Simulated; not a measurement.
Timings for Si2H5OCl2F3: PBE, CCSD(T) and more

Si2H5OCl2F3 has 13 atoms, and is taken here as neutral and with spin multiplicity 1. A run at the CCSD(T)/def2-TZVPP level (362 basis functions) needed 12 s, on one NVIDIA H100 GPU and 4 threads of an AMD EPYC 7R13 (Zen 3). Every run below took under a minute.

Neighbour distances include: Si–Cl 2.04 to 2.23 Å, Si–F 1.59 to 1.65 Å, Si–O 1.74 to 1.79 Å, Si–H 1.47 to 1.48 Å. No bond of normal length joins Si2H4OCl2F2 and HF, which come within 1.55 Å. The geometry need not be a minimum. Single points, computed with an electronic-structure code.

Method     Basis                       Energy (hartree)  Correlation energy (hartree)  HOMO–LUMO gap (eV)  Wall time  Hardware                                            Notes
LDA        def2-TZVPP (362 functions)  −1869.90476       –                             –                   2.7 s      1 × NVIDIA H100 + 4 threads, AMD EPYC 7R13 (Zen 3)
PBE-D4     def2-TZVPP (362 functions)  −1876.60728       –                             –                   3.2 s      1 × NVIDIA H100 + 4 threads, AMD EPYC 7R13 (Zen 3)
B97M-V     def2-TZVPP (362 functions)  −1877.12435       –                             –                   4.1 s      1 × NVIDIA H100 + 4 threads, AMD EPYC 7R13 (Zen 3)
r²SCAN-D4  def2-TZVPP (362 functions)  −1877.38091       –                             –                   3.3 s      1 × NVIDIA H100 + 4 threads, AMD EPYC 7R13 (Zen 3)
HF         STO-3G (61 functions)       −1851.37559       –                             –                   0.30 s     4 threads, AMD EPYC 7R13 (Zen 3)
B3LYP-D4   def2-TZVPP (362 functions)  −1877.73472       –                             –                   2.4 s      1 × NVIDIA H100 + 4 threads, AMD EPYC 7R13 (Zen 3)
PBE0-D4    def2-TZVPP (362 functions)  −1876.73888       –                             7.76                3.2 s      1 × NVIDIA H100 + 4 threads, AMD EPYC 7R13 (Zen 3)
ωB97M-V    def2-TZVPP (362 functions)  −1877.46537       –                             –                   7.5 s      1 × NVIDIA H100 + 4 threads, AMD EPYC 7R13 (Zen 3)
B2PLYP     def2-TZVPP (362 functions)  −1876.93982       –                             –                   5.0 s      1 × NVIDIA H100 + 4 threads, AMD EPYC 7R13 (Zen 3)  24 frozen orbitals
MP2        def2-QZVPP (658 functions)  −1875.31697       −1.81291                      –                   4.1 s      1 × NVIDIA H100 + 4 threads, AMD EPYC 7R13 (Zen 3)  24 frozen orbitals
RPA@PBE    def2-TZVPP (362 functions)  −1875.92626       −2.59836                      –                   3.5 s      1 × NVIDIA H100 + 4 threads, AMD EPYC 7R13 (Zen 3)  24 frozen orbitals
CCSD(T)    def2-TZVPP (362 functions)  −1875.20954       −1.76772                      –                   12 s       1 × NVIDIA H100 + 4 threads, AMD EPYC 7R13 (Zen 3)  24 frozen orbitals

No ratio to PBE-D4/def2-TZVPP is drawn for the higher levels, because of different settings or a GPU on a shared host.

The CCSD(T)/def2-TZVPP run was launched with:
    dft run in.yaml --threads 4 --pin off --events-out ev --progress --plain --max-ram 46080MiB --backend cuda --devices 0, --max-vram 37GiB

Times are wall-clock times, each measured once on a shared host, where other jobs can slow it. Other jobs may have used the GPU too. The times of the program are those of a development build of December 2026. Unless noted, its times include a search for a lower state from other starts. Results belong to these settings; their convergence is not shown here.
